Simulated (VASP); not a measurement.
# The cost of calculations on ScSi15O32

The system is a supercell of composition ScSi15O32 with a charge of +1 per cell. A run at the HSE06 level (48 atoms, 1×1×1 k mesh) needed 34 min in VASP, on one NVIDIA H100 GPU and 4 MPI ranks on an AMD EPYC 7R13 (Zen 3).

Cell: 48 atoms, edges of 10.098 Å, angles of 119.6°, 119.6° and 90.7°, 15.27 Å³ per atom. Single points with forces, stress and populations, run with VASP 6.6.1. Settings: a 1×1×1 k mesh; spin-polarised; total moment held.
- PBE (plane waves to 520 eV with PAW (O, Sc_sv, Si)): 1.7 min on one NVIDIA H100 GPU and 1 MPI rank on an AMD EPYC 7R13 (Zen 3); largest force 0.055 eV/Å, net moment 2.00 μB
- r²SCAN (plane waves to 580 eV with PAW (O, Sc_sv, Si); also fields on a grid): 32 min with 1 MPI rank on an Intel Xeon Platinum 8488C (Sapphire Rapids); largest force 0.389 eV/Å, net moment 2.00 μB
- HSE06 (plane waves to 520 eV with PAW (O, Sc_sv, Si); PRECFOCK = Fast; also field gradients): 34 min on one NVIDIA H100 GPU and 4 MPI ranks on an AMD EPYC 7R13 (Zen 3); largest force 0.941 eV/Å, net moment 2.00 μB

No ratio to PBE is drawn for r²SCAN or HSE06, since the runs differ in hardware and settings. The times of r²SCAN and HSE06 include a first step with PBE, which took 7.4 min and 3.5 min. A busy host probably lengthened the runs of PBE, r²SCAN and HSE06.

Each step of the HSE06 run was launched with `mpirun -np 4 vasp_std > vasp.out`.

Each time is the wall time of a single run on a host shared with other jobs, which makes it rough. Other jobs may have used the GPU too. The 1×1×1 mesh is coarse, and a denser one would cost more. The results hold for the settings shown, and need not be converged.
